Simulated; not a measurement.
# How long does CCSD(T) take for CH3MgO?

CH3MgO has 6 atoms, and is taken here with a charge of −1 and with spin multiplicity 1. A run at the CCSD(T)/def2-TZVPPD level (163 basis functions) needed 31 s, on 2 threads of an Arm Neoverse V2.

Neighbour distances: Mg–O 1.86 Å, C–O 1.36 Å, C–H 1.11 Å. Single points, computed with an electronic-structure code. Settings: def2-TZVPPD (163 functions). Each run used 2 threads of an Arm Neoverse V2.
- PBE-D4: 1.4 s; energy −315.04555 hartree
- r²SCAN-D4: 2.6 s; energy −315.20800 hartree
- B3LYP-D4: 2.0 s; energy −315.33604 hartree
- PBE0-D4: 1.6 s; energy −315.06577 hartree, HOMO–LUMO gap 2.84 eV
- ωB97M-V: 7.0 s; energy −315.23849 hartree
- CCSD(T) (3 frozen orbitals): 31 s; energy −314.82667 hartree, correlation energy −0.67431 hartree

On like hardware and at like settings, r²SCAN-D4 took about 1.9 times as long as PBE-D4, ωB97M-V about 5.2 times and CCSD(T) about 23 times. The highest filled level lies above zero in at least one run, where the extra charge is then held only by the finite basis.

The CCSD(T) run was launched with `dft run in.yaml --threads 2 --pin off --events-out ev --progress --plain --max-ram 4352MiB`.

Times are wall-clock times, each measured once on a shared host, where other jobs can slow it. The program was a development build of December 2026, and later builds may differ in speed. Unless noted, its times include a search for a lower state from other starts. Results belong to these settings; their convergence is not shown here.
